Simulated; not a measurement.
# Timings for C6H12F3NO2: PBE, PBE0 and more

C6H12F3NO2 has 24 atoms, and is taken here with a charge of −1 and with spin multiplicity 2. A run at the PBE0-D4/def2-TZVP level (444 basis functions) finished in 71 s, on 6 threads of an Arm Neoverse N1.

Neighbour distances include: C–F 1.33 to 1.34 Å, C–O 1.24 to 1.25 Å, C–N 1.48 to 1.49 Å, C–C 1.55 Å. No bond of normal length joins C4H12N and C2F3O2, which come within 1.85 Å. Single points, computed with an electronic-structure code. Settings: def2-TZVP (444 functions); unrestricted; no search from other starts. Each one ran with 6 threads of an Arm Neoverse N1.

| Method | Energy (hartree) | Wall time | Notes |
| --- | --- | --- | --- |
| PBE-D4 | −740.05573 | 24 s | started from an earlier run |
| PBE0-D4 | −740.07053 | 71 s |  |
| r²SCANh-D4 | −740.44639 | 96 s | started from an earlier run |

No ratio to PBE-D4 is drawn for PBE0-D4 or r²SCANh-D4, because of different settings or a start from an earlier run. The highest filled level lies above zero in at least one run, where the extra charge is then held only by the finite basis.

The PBE0-D4 run was launched with `dft run in.yaml --threads 6 --pin off --events-out ev --progress --plain --max-ram 7833MiB`.

Each time is the wall time of a single run on a shared host, where other jobs can slow it. The program was a development build of December 2026, and later builds may differ in speed. The results hold for the settings shown, and need not be converged.
